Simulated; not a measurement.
C7H4ClO2Rh at 6 levels of theory: results, times and hardware

C7H4ClO2Rh has 15 atoms, and is taken here as neutral and with spin multiplicity 1. A run at the MP2/def2-SVP level (195 basis functions) finished in 5.5 s, on 4 threads of an Arm Neoverse V1, building on an earlier run. Every run below took under a minute.

Neighbour distances include: Rh–C 1.85 to 2.33 Å, C–Cl 1.73 Å, C–O 1.16 Å, C–C 1.42 to 1.45 Å. Single points, computed with an electronic-structure code. Settings: no search from other starts; started from an earlier run. Each one ran with 4 threads of an Arm Neoverse V1.

Method     Basis                      Energy (hartree)  Correlation energy (hartree)  HOMO–LUMO gap (eV)  Dipole (D)  Wall time  Notes
PBE-D4     def2-TZVP (380 functions)  −990.01218        –                             2.83                –           7.5 s      core potential
r²SCAN-D4  def2-TZVP (380 functions)  −990.43120        –                             3.10                3.08        19 s       core potential; also forces
HF         STO-3G (85 functions)      −5506.15980       –                             11.73               –           2.2 s
BHLYP-D4   def2-TZVP (380 functions)  −990.23992        –                             6.72                –           17 s       core potential
PBE0-D4    def2-TZVP (380 functions)  −989.99207        –                             4.76                –           16 s       core potential
MP2        def2-SVP (195 functions)   −987.75807        −1.90032                      –                   –           5.5 s      14 frozen orbitals; core potential

No ratio to PBE-D4/def2-TZVP is drawn for the higher levels, because of different settings or a start from an earlier run.

The MP2/def2-SVP run was launched with:
    dft run in.yaml --threads 4 --pin off --events-out ev --progress --plain --max-ram 9574MiB

Times are wall-clock times, each measured once on a shared host, where other jobs can slow it. The times of the program are those of a development build of December 2026. Results belong to these settings; their convergence is not shown here.
